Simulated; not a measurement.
# How long does r²SCAN take for CuSb2?

The system is a crystal of composition CuSb2. A run at the r²SCAN level (3 atoms, 10×10×8 k mesh) finished in 17 s, on 2 threads of an Arm Neoverse V2. Every run below took under a minute.

Cell: 3 atoms, space group P-3m1, edges of 4.032, 4.032 and 4.961 Å, angles of 90°, 90° and 120°, 23.28 Å³ per atom. Single points with forces, stress and populations, computed with an electronic-structure code. Settings: a 10×10×8 k mesh; no spin polarisation. Hardware for each run: 2 threads of an Arm Neoverse V2.

| Method | Basis | Gap (eV) | Pressure (GPa) | Largest force (eV/Å) | Wall time | Notes |
| --- | --- | --- | --- | --- | --- | --- |
| LDA | PAW, 420 eV | none | −5.6 | 0.256 | 5.5 s |  |
| PBEsol | PAW, 420 eV | none | −3.7 | 0.138 | 6.4 s |  |
| r²SCAN | PAW, 500 eV | none | −1.8 | 0.176 | 17 s | also fields on a grid |

No ratio to LDA is drawn for r²SCAN, since the runs differ in settings.

The r²SCAN run was launched with `dft run input.yaml --threads 2 --pin off --max-ram 2662MiB --backend cpu --events-out ev --progress --plain --runs-dir out`.

Times are wall-clock times, each measured once on a shared host, where other jobs can slow it. The program was a development build of December 2026, and later builds may differ in speed. The results hold for the settings shown, and need not be converged.
